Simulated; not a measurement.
# What LDA and CCSD(T) cost for CH4OSiTe

CH4OSiTe (SMILES O=C([SiH3])[TeH]) has 8 atoms, and is taken here as neutral and with spin multiplicity 1. A run at the CCSD(T)/def2-TZVPP level (210 basis functions) took 1.8 min, on 4 threads of an Arm Neoverse V2. Every run below took under five minutes.

Neighbour distances include: C–Te 2.19 Å, Si–C 1.93 Å, C–O 1.19 Å, Te–H 1.66 Å. Single points, run with an electronic-structure code. Settings: core potential. Hardware for each run: 4 threads of an Arm Neoverse V2.

| Method | Basis | Energy (hartree) | Correlation energy (hartree) | HOMO–LUMO gap (eV) | Dipole (D) | Wall time | Notes |
| --- | --- | --- | --- | --- | --- | --- | --- |
| LDA | def2-TZVPP (210 functions) | −670.82182 | – | 3.02 | – | 0.95 s |  |
| revPBE-D4 | def2-TZVPP (210 functions) | −673.25892 | – | 3.08 | – | 1.5 s |  |
| B97M-V | def2-TZVPP (210 functions) | −673.17498 | – | 3.51 | – | 7.5 s |  |
| r²SCAN-D4 | def2-TZVPP (210 functions) | −673.30343 | – | 3.42 | 2.04 | 3.8 s | also forces |
| HSE06-D4 | def2-TZVPP (210 functions) | −673.03094 | – | 4.30 | – | 2.4 s |  |
| LC-ωPBE | def2-TZVPP (210 functions) | −673.14169 | – | 9.89 | – | 2.0 s |  |
| PBE0-D4 | def2-TZVPP (210 functions) | −673.04499 | – | 5.07 | – | 2.2 s |  |
| PBE-QIDH | def2-TZVPP (210 functions) | −672.76857 | – | – | – | 4.6 s | 11 frozen orbitals |
| MP2 | def2-QZVPP (386 functions) | −672.21380 | −1.17918 | – | – | 15 s | 11 frozen orbitals |
| RPA@PBE | def2-TZVPP (210 functions) | −672.41561 | −1.46166 | – | – | 5.5 s | 11 frozen orbitals |
| CCSD(T) | def2-TZVPP (210 functions) | −672.03818 | −1.01981 | – | – | 1.8 min | 11 frozen orbitals |

At the same numerical settings on the same kind of machine, PBE-QIDH/def2-TZVPP took about 3.0 times as long as revPBE-D4/def2-TZVPP, RPA@PBE/def2-TZVPP about 3.7 times and CCSD(T)/def2-TZVPP about 70 times. No ratio to revPBE-D4/def2-TZVPP is drawn for r²SCAN-D4/def2-TZVPP or MP2/def2-QZVPP, since the runs differ in settings.

The CCSD(T)/def2-TZVPP run was launched with `dft run in.yaml --threads 4 --pin off --events-out ev --progress --plain --max-ram 10444MiB`.

Each time is the wall time of a single run on a shared host, where other jobs can slow it. The times of the program are those of a development build of December 2026. Unless noted, its times include a search for a lower state from other starts. Results belong to these settings; their convergence is not shown here.
